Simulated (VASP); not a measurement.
# Timings for Cu3B: PBE and r²SCAN

The system is a crystal of composition Cu3B. A run at the r²SCAN level (4 atoms, 12×12×10 k mesh) needed 13 min in VASP, with 1 MPI rank on an AMD EPYC (Zen 5).

Cell: 4 atoms, space group P-3m1, edges of 3.619, 3.619 and 4.142 Å, angles of 90°, 90° and 120°, 11.74 Å³ per atom. Single points with forces and stress, run with VASP 6.6.1. Settings: a 12×12×10 k mesh; no spin polarisation. Each one ran with 1 MPI rank on an AMD EPYC (Zen 5).
- PBE (plane waves to 600 eV with PAW (B, Cu)): 2.9 min; no gap, pressure 0.5 GPa, largest force 0.008 eV/Å
- r²SCAN (plane waves to 660 eV with PAW (B, Cu); also fields on a grid): 13 min; no gap, pressure −3.9 GPa, largest force 0.054 eV/Å

No cost ratio is given, since the runs differ in settings. The time of r²SCAN includes a first step with PBE, which took 3.0 min.

Each step of the r²SCAN run was launched with `mpirun -np 1 vasp_std > vasp.out`.

Each time is the wall time of a single run on a host shared with other jobs, which makes it rough. Results belong to these settings; their convergence is not shown here.
